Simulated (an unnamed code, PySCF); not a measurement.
CH2GaNO at 2 levels of theory: results, times and hardware

CH2GaNO has 6 atoms, and is taken here with a charge of +1 and with spin multiplicity 2. A run at the PBE0-DH/def2-TZVP level (153 basis functions) needed 73 s in the unnamed code, on 2 threads of an AMD EPYC 7R43 (Zen 3).

Neighbour distances include: Ga–O 1.77 Å, Ga–C 1.93 Å, C–N 1.15 Å, Ga–H 1.55 Å. Single point with forces, run with the unnamed code. Settings: def2-TZVP (153 functions); unrestricted. PBE0-DH (12 frozen orbitals) took 73 s on 2 threads of an AMD EPYC 7R43 (Zen 3). Result: energy −2093.21672 hartree.

Another geometry was used too. Neighbour distances include: Ga–O 1.69 Å, Ga–C 1.98 Å, C–N 1.15 Å, Ga–H 1.54 Å. Single point, computed with PySCF 2.14.0. Settings: def2-TZVPP (169 functions); unrestricted HF. Result: energy −2091.23700 hartree.

⟨S²⟩ of the unrestricted determinant reaches 0.96, against 0.75 for a pure spin state.

The PBE0-DH/def2-TZVP run was launched with:
    dft run in.yaml --threads 2 --pin off --events-out ev --progress --plain --max-ram 4352MiB

Times are wall-clock times, each measured once on a host shared with other jobs, which makes it rough. The unnamed code was a development build of December 2026, and later builds may differ in speed. Unless noted, its times include a search for a lower state from other starts. Results belong to these settings; their convergence is not shown here.
